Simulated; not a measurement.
# How long does CCSD(T) take for CHBeGeO?

CHBeGeO has 5 atoms, and is taken here with a charge of +1 and with spin multiplicity 1. A run at the CCSD(T)/def2-TZVPP level (143 basis functions) needed 43 s, on 2 threads of an Intel Xeon at 2.5 GHz (Skylake/Cascade Lake).

Neighbour distances include: Ge–C 1.96 Å, Be–Ge 2.26 Å, C–O 1.35 Å, Be–O 1.48 Å. Single points, run with an electronic-structure code. Each run used 2 threads of an Intel Xeon at 2.5 GHz (Skylake/Cascade Lake).
- PBE0 (def2-TZVPD, 162 functions; also forces): 6.6 s; energy −2204.97695 hartree, HOMO–LUMO gap 3.35 eV
- CCSD(T) (def2-TZVPP, 143 functions; 11 frozen orbitals): 43 s; energy −2203.74626 hartree, correlation energy −0.70677 hartree

No ratio is drawn from the two times, since the runs differ in settings.

Another geometry was used too. Neighbour distances include: Ge–C 1.93 Å, Be–Ge 2.31 Å, C–O 1.33 Å, Be–O 1.51 Å. Single point, computed with an electronic-structure code. Settings: def2-SVP (74 functions); no search from other starts. r²SCAN-D4 took 2.1 s on 2 threads of an Intel Xeon at 2.5 GHz (Skylake/Cascade Lake). Result: energy −2204.88906 hartree.

The CCSD(T)/def2-TZVPP run was launched with `dft run input.yaml --threads 2 --pin off --max-ram 4350MiB --events-out events.jsonl --progress --plain --runs-dir runs`.

Times are wall-clock times, each measured once on a shared host, where other jobs can slow it. The times of the program are those of a development build of December 2026. Unless noted, its times include a search for a lower state from other starts. Results belong to these settings; their convergence is not shown here.
